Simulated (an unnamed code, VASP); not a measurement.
# The cost of calculations on Cs2BP2

The system is a crystal of composition Cs2BP2. A run at the r²SCAN level (10 atoms, 6×6×6 k mesh) finished in 4.2 min in the unnamed code, on 1 thread of an Arm Neoverse V1, building on an earlier run.

Starting cell: 10 atoms, space group Ibam, edges of 6.102, 8.438 and 8.438 Å, angles of 68.9°, 111.2° and 68.8°, 31.20 Å³ per atom. Relaxation of the atoms, run with VASP 6.6.1. Settings: plane waves to 520 eV with PAW (B, Cs_sv, P); a 4×4×4 k mesh; no spin polarisation; PBE. Result: no gap.

Another cell: 10 atoms, space group Ibam, edges of 6.045, 8.359 and 8.359 Å, angles of 68.9°, 111.2° and 68.8°, 30.32 Å³ per atom. Single point with forces, stress, bands on a path, DOS, Bader charges, populations and fields on a grid, run with the unnamed code. Settings: plane waves to 500 eV with PAW; a 6×6×6 k mesh; no spin polarisation; started from an earlier run. r²SCAN took 4.2 min on 1 thread of an Arm Neoverse V1. Result: no gap, pressure −3.8 GPa, largest force 2.591 eV/Å.

The forces show that the atoms are well away from equilibrium.

The r²SCAN run was launched with `dft run input.yaml --threads 1 --pin off --max-ram 2560MiB --backend cpu --events-out ev --progress --plain --runs-dir out`.

Each time is the wall time of a single run on a host shared with other jobs, which makes it rough. The times of the unnamed code are those of a development build of December 2026. The results hold for the settings shown, and need not be converged.
